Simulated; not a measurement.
The cost of calculations on C4H2F2Zr

C4H2F2Zr has 9 atoms, and is taken here as neutral and with spin multiplicity 3, which need not be its ground state. A run at the r²SCAN-D4/def2-SVP level (125 basis functions) finished in 7.2 s, on 2 threads of an Intel Xeon Platinum 8488C (Sapphire Rapids). Every run below took under a minute.

Neighbour distances include: Zr–F 2.14 to 2.16 Å, Zr–C 2.02 to 2.31 Å, C–F 1.54 to 1.56 Å, C–C 1.20 to 1.41 Å. Single points, computed with an electronic-structure code. Settings: unrestricted. Each run used 2 threads of an Intel Xeon Platinum 8488C (Sapphire Rapids).

Method     Basis                     Energy (hartree)  Wall time  Notes
r²SCAN-D4  def2-SVP (125 functions)  −399.64837        7.2 s      no search from other starts; core potential
HF         STO-3G (59 functions)     −3849.86882       21 s

No ratio is drawn from the two times, since the runs differ in settings. ⟨S²⟩ of the unrestricted determinant reaches 3.13, against 2.00 for a pure spin state.

The r²SCAN-D4/def2-SVP run was launched with:
    dft run input.yaml --threads 2 --pin off --max-ram 5220MiB --events-out events.jsonl --progress --plain --runs-dir runs

Times are wall-clock times, each measured once on a host shared with other jobs, which makes it rough. The program was a development build of December 2026, and later builds may differ in speed. Unless noted, its times include a search for a lower state from other starts. Results belong to these settings; their convergence is not shown here.
